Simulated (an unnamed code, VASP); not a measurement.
The cost of calculations on SrAg

The system is a crystal of composition SrAg. A run at the HSE06 level (2 atoms, 3×3×3 k mesh) finished in 55 s in VASP, with 1 MPI rank on an Intel Xeon Platinum 8488C (Sapphire Rapids).

Starting cell: 2 atoms, space group Pm-3m, edges of 3.743 Å, angles of 90°, 26.23 Å³ per atom. Relaxation of cell and atoms, run with the unnamed code. Settings: plane waves to 500 eV with PAW; a 12×12×12 k mesh; no spin polarisation; r²SCAN. Result: relaxed volume 29.57 Å³/atom, no gap.

Another cell: 2 atoms, space group Pm-3m, edges of 3.751 Å, angles of 90°, 26.39 Å³ per atom. Single point, run with VASP 6.6.1. Settings: plane waves to 400 eV with PAW (Ag, Sr_sv); a 3×3×3 k mesh; no spin polarisation. HSE06 took 55 s with 1 MPI rank on an Intel Xeon Platinum 8488C (Sapphire Rapids). Result: no gap, pressure 7.9 GPa.

The time of HSE06 includes a first step with PBE, which took 2.7 s.

Each step of the HSE06 run was launched with:
    mpirun -np 1 vasp_std > vasp.out

Each time is the wall time of a single run on a shared host, where other jobs can slow it. The 3×3×3 mesh is coarse, and a denser one would cost more. Results belong to these settings; their convergence is not shown here.
